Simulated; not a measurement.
# Timings for C4H5NS2: r²SCAN, CCSD(T) and more

C4H5NS2 (SMILES Cc1ncc(S)s1) has 12 atoms, and is taken here as neutral and with spin multiplicity 1. A run at the CCSD(T)/def2-SVP level (131 basis functions) finished in 17 s, on 4 threads of an Arm Neoverse V1. Every run below took under a minute.

Neighbour distances include: C–S 1.74 to 1.77 Å, C–N 1.30 to 1.37 Å, C–C 1.38 to 1.50 Å, S–H 1.35 Å. Single points, computed with an electronic-structure code. Each one ran with 4 threads of an Arm Neoverse V1.

| Method | Basis | Energy (hartree) | Correlation energy (hartree) | Wall time | Notes |
| --- | --- | --- | --- | --- | --- |
| MP2 | def2-TZVPP (309 functions) | −1005.16934 | −1.19662 | 9.0 s | 15 frozen orbitals |
| CCSD(T) | def2-SVP (131 functions) | −1004.51031 | −1.05111 | 17 s | 15 frozen orbitals |

No cost ratio is given, since the runs differ in settings.

Another geometry was used too. Neighbour distances include: C–S 1.73 to 1.77 Å, C–N 1.28 to 1.35 Å, C–C 1.36 to 1.48 Å, S–H 1.33 Å. Single point, computed with an electronic-structure code. Settings: def2-SVP (131 functions); no search from other starts. r²SCAN-D4 took 2.1 s on 4 threads of an Arm Neoverse V1. Result: energy −1005.98794 hartree.

The CCSD(T)/def2-SVP run was launched with `dft run input.yaml --threads 4 --pin off --max-ram 7830MiB --events-out events.jsonl --progress --plain --runs-dir runs`.

Times are wall-clock times, each measured once on a host shared with other jobs, which makes it rough. The program was a development build of December 2026, and later builds may differ in speed. Unless noted, its times include a search for a lower state from other starts. Results belong to these settings; their convergence is not shown here.
